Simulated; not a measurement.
# What r²SCAN and HSE06 cost for Mg2B30P32

The system is a supercell of composition Mg2B30P32. A run at the HSE06 level (64 atoms, 1×1×1 shifted k mesh) took 15 s, on one NVIDIA GB200 GPU and 8 threads of an Arm Neoverse V2. Every run below took under a minute.

Cell: 64 atoms, edges of 9.040 Å, angles of 90°, 11.54 Å³ per atom. Single points with forces, populations and analysis of states, computed with an electronic-structure code. Settings: a 1×1×1 shifted k mesh; spin-polarised; symmetry off. Each one ran with one NVIDIA GB200 GPU and 8 threads of an Arm Neoverse V2.

| Method | Basis | Gap (eV) | Largest force (eV/Å) | Net moment (μB) | Wall time |
| --- | --- | --- | --- | --- | --- |
| r²SCAN | PAW, 500 eV | 0.25 | 0.234 | 2.00 | 5.8 s |
| HSE06 | PAW, 420 eV | – | 0.137 | – | 15 s |

No cost ratio is given, since the runs differ in settings. At one k point in this cell, the results of HSE06 may be off.

The HSE06 run was launched with `dft run in.yaml --threads 8 --pin off --max-ram 118750MiB --runs-dir r --events-out ev --progress --plain --backend cuda --devices 0, --max-vram 170GiB`.

Each time is the wall time of a single run on a shared host, where other jobs can slow it. Other jobs may have used the GPU too. The times of the program are those of a development build of December 2026. With spin, its times can include a search for a lower state. Gaps lie between the cell's highest filled and lowest empty level on the k mesh. Results belong to these settings; their convergence is not shown here.
